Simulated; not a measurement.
# C5H5Cl: results and run times by method

C5H5Cl (SMILES C=C(Cl)C#CC) has 11 atoms, and is taken here as neutral and with spin multiplicity 1. A run at the CCSD(T)/def2-SVP level (113 basis functions) took 11 s, on 2 threads of an Intel Xeon at 2.7 GHz. Every run below took under a minute.

Neighbour distances: C–Cl 1.77 Å, C–C 1.22 to 1.46 Å, C–H 1.09 to 1.10 Å. Single points, computed with an electronic-structure code. Each one ran with 2 threads of an Intel Xeon at 2.7 GHz.
- MP2 (def2-TZVPP, 267 functions; 10 frozen orbitals): 8.1 s; energy −652.73043 hartree, correlation energy −0.98086 hartree
- CCSD(T) (def2-SVP, 113 functions; 10 frozen orbitals): 11 s; energy −652.24826 hartree, correlation energy −0.87057 hartree

No cost ratio is given, since the runs differ in settings.

Another geometry was used too. Neighbour distances: C–Cl 1.75 Å, C–C 1.20 to 1.44 Å, C–H 1.07 to 1.09 Å. Single point, computed with an electronic-structure code. Settings: def2-SVP (113 functions); no search from other starts. r²SCAN-D4 took 1.9 s on 2 threads of an Intel Xeon at 2.7 GHz. Result: energy −653.21827 hartree.

The CCSD(T)/def2-SVP run was launched with `dft run input.yaml --threads 2 --pin off --max-ram 4350MiB --events-out events.jsonl --progress --plain --runs-dir runs`.

Times are wall-clock times, each measured once on a shared host, where other jobs can slow it. The program was a development build of December 2026, and later builds may differ in speed. Unless noted, its times include a search for a lower state from other starts. Results belong to these settings; their convergence is not shown here.
